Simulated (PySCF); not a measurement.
# What CAM-B3LYP and PBE0 cost for NH2SeF3

NH2SeF3 (SMILES FN(F)F.[SeH2]) has 7 atoms, and is taken here as neutral and with spin multiplicity 1. An NMR calculation at the PBE0/pcSseg-2 level (235 basis functions) needed 23 s in PySCF, on 1 thread of an Intel Xeon 6975P-C (Granite Rapids). Every run below took under a minute.

Neighbour distances: N–F 1.35 to 1.36 Å, Se–H 1.47 Å. No bond of normal length joins NF3 and H2Se, which come within 3.14 Å. TDDFT calculation with polarisability, computed with PySCF 2.14.0 (with in-house routines). Settings: def2-SVPD (146 functions); density fitting. CAM-B3LYP (6 singlets and 2 triplets) took 13 s on 1 thread of an Intel Xeon 6975P-C (Granite Rapids). Result: lowest singlet excitation 5.29 eV, HOMO–LUMO gap 8.95 eV.

The geometry is the same as above. NMR calculation with field gradients, computed with PySCF 2.14.0 (with in-house routines). Settings: pcSseg-2 (235 functions); density fitting. PBE0 took 23 s on 1 thread of an Intel Xeon 6975P-C (Granite Rapids). Result: mean H shielding 30.03 ppm, HOMO–LUMO gap 7.14 eV.

Each time is the wall time of a single run on a shared host, where other jobs can slow it. Results belong to these settings; their convergence is not shown here.
